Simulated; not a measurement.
# How long does PBE0 take for HfHCl4F?

HfHCl4F has 7 atoms, and is taken here as neutral and with spin multiplicity 1. A geometry optimisation at the PBE0/def2-SVP level (123 basis functions) finished in 63 s, on 2 threads of an Arm Neoverse V2. Every run below took under five minutes.

Neighbour distances at the start: Hf–Cl 2.31 to 2.32 Å, Hf–F 2.19 Å, Cl–H 1.31 Å. No bond of normal length joins HfCl3F and HCl, which come within 2.17 Å. Geometry optimisation, run with an electronic-structure code. Settings: def2-SVP (123 functions); core potential. PBE0 took 63 s on 2 threads of an Arm Neoverse V2. Result: energy −1988.23415 hartree, dipole 2.84 D.

Neighbour distances at the start: Hf–Cl 2.32 Å, Hf–F 2.19 Å, Cl–H 1.31 Å. No bond of normal length joins HfCl3F and HCl, which come within 2.18 Å. Geometry optimisation, run with an electronic-structure code. Settings: def2-SVP (123 functions); core potential. r²SCAN took 81 s on 4 threads of an Arm Neoverse N1. Result: energy −1988.82411 hartree, dipole 2.92 D.

The PBE0 run was launched with `dft run input.yaml --threads 2 --pin off --max-ram 3072MiB --backend cpu --events-out ev --progress --plain --runs-dir out`.

Times are wall-clock times, each measured once on a shared host, where other jobs can slow it. The program was a development build of December 2026, and later builds may differ in speed. Unless noted, its times include a search for a lower state from other starts. The results hold for the settings shown, and need not be converged.
